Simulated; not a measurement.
AsTe2 at 3 levels of theory: results, times and hardware

AsTe2 has 3 atoms, and is taken here as neutral and with spin multiplicity 2. A run at the PBE0-D4/def2-TZVP level (148 basis functions) needed 4.6 s, on 4 threads of an Arm Neoverse V1, building on an earlier run.

Neighbour distances: Te–Te 2.84 Å, As–Te 2.46 Å. Single points, computed with an electronic-structure code. Settings: def2-TZVP (148 functions); unrestricted; no search from other starts; core potential; started from an earlier run. Each one ran with 4 threads of an Arm Neoverse V1.

Method     Energy (hartree)  Wall time
PBE-D4     −2771.63886       2.8 s
r²SCAN-D4  −2772.17669       7.5 s
PBE0-D4    −2771.73128       4.6 s

No ratio to PBE-D4 is drawn for r²SCAN-D4 or PBE0-D4, because of a start from an earlier run.

The PBE0-D4 run was launched with:
    dft run in.yaml --threads 4 --pin off --events-out ev --progress --plain --max-ram 3916MiB

Each time is the wall time of a single run on a shared host, where other jobs can slow it. The program was a development build of December 2026, and later builds may differ in speed. Results belong to these settings; their convergence is not shown here.
